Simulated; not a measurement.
# C5H7F2NS: results and run times by method

C5H7F2NS (SMILES FC(F)C1CCC(=S)N1) has 16 atoms, and is taken here as neutral and with spin multiplicity 3, which need not be its ground state. A run at the CCSD(T)/def2-SVP level (165 basis functions) needed 8.9 min, on 4 threads of an Arm Neoverse V1. Every run below took under ten minutes.

Neighbour distances include: C–S 1.75 Å, C–F 1.36 to 1.37 Å, C–N 1.43 to 1.45 Å, C–C 1.52 to 1.55 Å. Single points, computed with an electronic-structure code. Settings: unrestricted. Hardware for each run: 4 threads of an Arm Neoverse V1.

| Method | Basis | Energy (hartree) | Correlation energy (hartree) | Wall time | Notes |
| --- | --- | --- | --- | --- | --- |
| MP2 | def2-TZVPP (388 functions) | −846.04387 | −1.65160 | 1.7 min | 13 frozen orbitals |
| CCSD(T) | def2-SVP (165 functions) | −845.14415 | −1.41225 | 8.9 min | 13 frozen orbitals |

No cost ratio is given, since the runs differ in settings.

The CCSD(T)/def2-SVP run was launched with `dft run input.yaml --threads 4 --pin off --max-ram 7830MiB --events-out events.jsonl --progress --plain --runs-dir runs`.

Times are wall-clock times, each measured once on a shared host, where other jobs can slow it. The times of the program are those of a development build of December 2026. Unless noted, its times include a search for a lower state from other starts. The results hold for the settings shown, and need not be converged.
